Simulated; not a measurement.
# What PBE and HSE06 cost for Hf31PO64

The system is a supercell of composition Hf31PO64 with a charge of −1 per cell. A run at the HSE06 level (96 atoms, 1×1×1 k mesh) finished in 18 s, on one NVIDIA H100 GPU and 4 threads of an AMD EPYC 7R13 (Zen 3), building on an earlier run. Every run below took under a minute.

Cell: 96 atoms, edges of 10.323, 10.425 and 10.705 Å, angles of 90°, 99.7° and 90°, 11.83 Å³ per atom. Single points with forces, computed with an electronic-structure code. Settings: no spin polarisation. Hardware for each run: one NVIDIA H100 GPU and 4 threads of an AMD EPYC 7R13 (Zen 3).

| Method | Basis | k mesh | Gap (eV) | Largest force (eV/Å) | Wall time | Notes |
| --- | --- | --- | --- | --- | --- | --- |
| PBE | PAW (an earlier set), 420 eV | 2×2×2 shifted | 2.95 | 0.033 | 13 s | started from an earlier run; also populations and analysis of states |
| r²SCAN | PAW (an earlier set), 500 eV | 1×1×1 | 3.23 | 0.651 | 3.1 s |  |
| HSE06 | PAW (an earlier set), 420 eV | 1×1×1 | 4.17 | 0.891 | 18 s | started from an earlier run; also populations and analysis of states |

No ratio to PBE is drawn for r²SCAN or HSE06, since the runs differ in settings.

Times are wall-clock times, each measured once on a shared host, where other jobs can slow it. Other jobs may have used the GPU too. The times of the program are those of a development build of December 2026. Gaps lie between the cell's highest filled and lowest empty level on the k mesh. The results hold for the settings shown, and need not be converged.
